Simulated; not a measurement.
# ZnSi2NH7O at 2 levels of theory: results, times and hardware

ZnSi2NH7O has 12 atoms, and is taken here as neutral and with spin multiplicity 1. A run at the r²SCAN-D4/def2-SVP level (130 basis functions) needed 2.9 s, on 2 threads of an Arm Neoverse V1.

Neighbour distances include: Zn–Si 2.34 Å, Zn–O 2.27 Å, Zn–N 1.92 Å, Si–N 1.71 Å. Single points, run with an electronic-structure code. Hardware for each run: 2 threads of an Arm Neoverse V1.

| Method | Basis | Energy (hartree) | HOMO–LUMO gap (eV) | Wall time | Notes |
| --- | --- | --- | --- | --- | --- |
| r²SCAN-D4 | def2-SVP (130 functions) | −2491.81776 | 3.21 | 2.9 s | no search from other starts |
| HF | STO-3G (53 functions) | −2460.08605 | – | 1.6 s |  |

No ratio is drawn from the two times, since the runs differ in settings.

The r²SCAN-D4/def2-SVP run was launched with `dft run input.yaml --threads 2 --pin off --max-ram 6090MiB --events-out events.jsonl --progress --plain --runs-dir runs`.

Times are wall-clock times, each measured once on a shared host, where other jobs can slow it. The times of the program are those of a development build of December 2026. Unless noted, its times include a search for a lower state from other starts. Results belong to these settings; their convergence is not shown here.
